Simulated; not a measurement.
# What PBE and PBE0 cost for ReO3Br

ReO3Br has 5 atoms, and is taken here as neutral and with spin multiplicity 3, which need not be its ground state. A run at the PBE0-D4/def2-TZVP level (181 basis functions) needed 15 s, on 4 threads of an Arm Neoverse V2. Every run below took under a minute.

Neighbour distances: Re–Br 2.39 Å, Re–O 1.69 Å. Single points, computed with an electronic-structure code. Settings: def2-TZVP (181 functions); unrestricted; no search from other starts; core potential. Each one ran with 4 threads of an Arm Neoverse V2.

| Method | Energy (hartree) | Wall time | Notes |
| --- | --- | --- | --- |
| PBE-D4 | −2877.70728 | 10 s | started from an earlier run |
| r²SCAN-D4 | −2878.17560 | 23 s | started from an earlier run |
| PBE0-D4 | −2877.68590 | 15 s |  |

No ratio to PBE-D4 is drawn for r²SCAN-D4 or PBE0-D4, because of different settings or a start from an earlier run.

The PBE0-D4 run was launched with `dft run in.yaml --threads 4 --pin off --events-out ev --progress --plain --max-ram 3916MiB`.

Each time is the wall time of a single run on a shared host, where other jobs can slow it. The program was a development build of December 2026, and later builds may differ in speed. The results hold for the settings shown, and need not be converged.
